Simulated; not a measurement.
How long does CCSD(T) take for C2H10BNSi2?

C2H10BNSi2 has 16 atoms, and is taken here as neutral and with spin multiplicity 1. A run at the CCSD(T)/def2-SVP level (142 basis functions) took 38 s, on 2 threads of an Arm Neoverse V2. Every run below took under a minute.

Neighbour distances include: Si–Si 2.52 Å, Si–N 1.75 to 1.76 Å, Si–C 1.87 Å, B–Si 2.07 to 2.14 Å. Single points, computed with an electronic-structure code. Each run used 2 threads of an Arm Neoverse V2.

Method   Basis                       Energy (hartree)  Correlation energy (hartree)  Wall time  Notes
MP2      def2-TZVPP (348 functions)  −739.53271        −0.92105                      20 s       14 frozen orbitals
CCSD(T)  def2-SVP (142 functions)    −739.07225        −0.85314                      38 s       14 frozen orbitals

No ratio is drawn from the two times, since the runs differ in settings.

The CCSD(T)/def2-SVP run was launched with:
    dft run input.yaml --threads 2 --pin off --max-ram 5220MiB --events-out events.jsonl --progress --plain --runs-dir runs

Times are wall-clock times, each measured once on a host shared with other jobs, which makes it rough. The times of the program are those of a development build of December 2026. Unless noted, its times include a search for a lower state from other starts. Results belong to these settings; their convergence is not shown here.
